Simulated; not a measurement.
# BH5O at 2 levels of theory: results, times and hardware

BH5O has 7 atoms, and is taken here as neutral and with spin multiplicity 1. A geometry optimisation at the PBE0-D4/cc-pVDZ level (53 basis functions) took 13 s, on 1 thread of an Arm Neoverse V2.

Neighbour distances at the start: O–H 0.97 to 0.99 Å, B–H 1.20 to 1.21 Å. No bond of normal length joins BH3 and H2O, which come within 1.87 Å. Geometry optimisation, computed with an electronic-structure code. Settings: cc-pVDZ (53 functions). PBE0-D4 took 13 s on 1 thread of an Arm Neoverse V2. Result: energy −102.93322 hartree, dipole 4.56 D.

Neighbour distances at the start: O–H 0.97 to 0.99 Å, B–H 1.20 to 1.21 Å. No bond of normal length joins BH3 and H2O, which come within 1.87 Å. Geometry optimisation, run with an electronic-structure code. Settings: def2-SVP (53 functions). r²SCAN took 16 s on 1 thread of an Arm Neoverse V1. Result: energy −102.90999 hartree, dipole 4.68 D.

The PBE0-D4/cc-pVDZ run was launched with `dft run input.yaml --threads 1 --pin off --max-ram 2048MiB --backend cpu --events-out ev --progress --plain --runs-dir out`.

Each time is the wall time of a single run on a shared host, where other jobs can slow it. The times of the program are those of a development build of December 2026. Unless noted, its times include a search for a lower state from other starts. The results hold for the settings shown, and need not be converged.
